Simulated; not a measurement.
# How long does PBE0 take for C21H28?

C21H28 has 49 atoms, and is taken here with a charge of −1 and with spin multiplicity 2. A run at the PBE0-D4/def2-TZVP level (819 basis functions) finished in 18 s, on one NVIDIA H100 GPU and 2 threads of an AMD EPYC 7R13 (Zen 3). Every run below took under a minute.

Neighbour distances: C–C 1.53 to 1.58 Å, C–H 1.11 Å. Single points, run with an electronic-structure code. Settings: def2-TZVP (819 functions); unrestricted; no search from other starts; density fitting. Each one ran with one NVIDIA H100 GPU and 2 threads of an AMD EPYC 7R13 (Zen 3).

| Method | Energy (hartree) | Wall time | Notes |
| --- | --- | --- | --- |
| PBE-D4 | −816.32962 | 13 s | started from an earlier run |
| PBE0-D4 | −816.44979 | 18 s |  |

No ratio is drawn from the two times, since the runs differ in settings. The highest filled level lies above zero in at least one run, where the extra charge is then held only by the finite basis.

The PBE0-D4 run was launched with `dft run in.yaml --threads 2 --pin off --events-out ev --progress --plain --max-ram 32768MiB --backend cuda --devices 0, --max-vram 18GiB`.

Times are wall-clock times, each measured once on a host shared with other jobs, which makes it rough. Other jobs may have used the GPU too. The program was a development build of December 2026, and later builds may differ in speed. Results belong to these settings; their convergence is not shown here.
